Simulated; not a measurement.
# How long does CCSD(T) take for CH4BClFGa?

CH4BClFGa (SMILES FC[B](Cl)[GaH2]) has 9 atoms, and is taken here as neutral and with spin multiplicity 1. A run at the CCSD(T)/def2-TZVPP level (239 basis functions) finished in 3.6 min, on 4 threads of an Intel Xeon at 2.5 GHz. Every run below took under five minutes.

Neighbour distances include: Ga–B 2.09 Å, B–Cl 1.75 Å, C–F 1.40 Å, B–C 1.56 Å. Single points, computed with an electronic-structure code. Each one ran with 4 threads of an Intel Xeon at 2.5 GHz.

| Method | Basis | Energy (hartree) | Correlation energy (hartree) | HOMO–LUMO gap (eV) | Dipole (D) | Wall time | Notes |
| --- | --- | --- | --- | --- | --- | --- | --- |
| BLYP-D4 | def2-TZVPP (239 functions) | −2550.38163 | – | 3.54 | – | 3.8 s |  |
| revPBE-D4 | def2-TZVPP (239 functions) | −2550.08535 | – | 3.51 | – | 3.5 s |  |
| B97M-V | def2-TZVPP (239 functions) | −2549.83483 | – | 4.06 | – | 12 s |  |
| r²SCAN-D4 | def2-TZVPP (239 functions) | −2550.22027 | – | 3.98 | 1.28 | 7.0 s | also forces |
| BHLYP-D4 | def2-TZVPP (239 functions) | −2550.25311 | – | 7.61 | – | 6.5 s |  |
| HSE06-D4 | def2-TZVPP (239 functions) | −2549.74728 | – | 4.79 | – | 7.5 s |  |
| PBE0-D4 | def2-TZVPP (239 functions) | −2549.76434 | – | 5.57 | – | 6.5 s |  |
| B2PLYP | def2-TZVPP (239 functions) | −2549.72964 | – | – | – | 11 s | 17 frozen orbitals |
| MP2 | def2-QZVPP (450 functions) | −2548.45153 | −1.23826 | – | – | 51 s | 17 frozen orbitals |
| RPA@PBE | def2-TZVPP (239 functions) | −2548.57975 | −1.50308 | – | – | 9.5 s | 17 frozen orbitals |
| CCSD(T) | def2-TZVPP (239 functions) | −2548.15887 | −1.00567 | – | – | 3.6 min | 17 frozen orbitals |

At the same numerical settings on the same kind of machine, B2PLYP/def2-TZVPP took about 2.8 times as long as BLYP-D4/def2-TZVPP, RPA@PBE/def2-TZVPP about 2.5 times and CCSD(T)/def2-TZVPP about 57 times. No ratio to BLYP-D4/def2-TZVPP is drawn for r²SCAN-D4/def2-TZVPP or MP2/def2-QZVPP, since the runs differ in settings.

The CCSD(T)/def2-TZVPP run was launched with `dft run in.yaml --threads 4 --pin off --events-out ev --progress --plain --max-ram 10444MiB`.

Each time is the wall time of a single run on a host shared with other jobs, which makes it rough. The program was a development build of December 2026, and later builds may differ in speed. Unless noted, its times include a search for a lower state from other starts. Results belong to these settings; their convergence is not shown here.
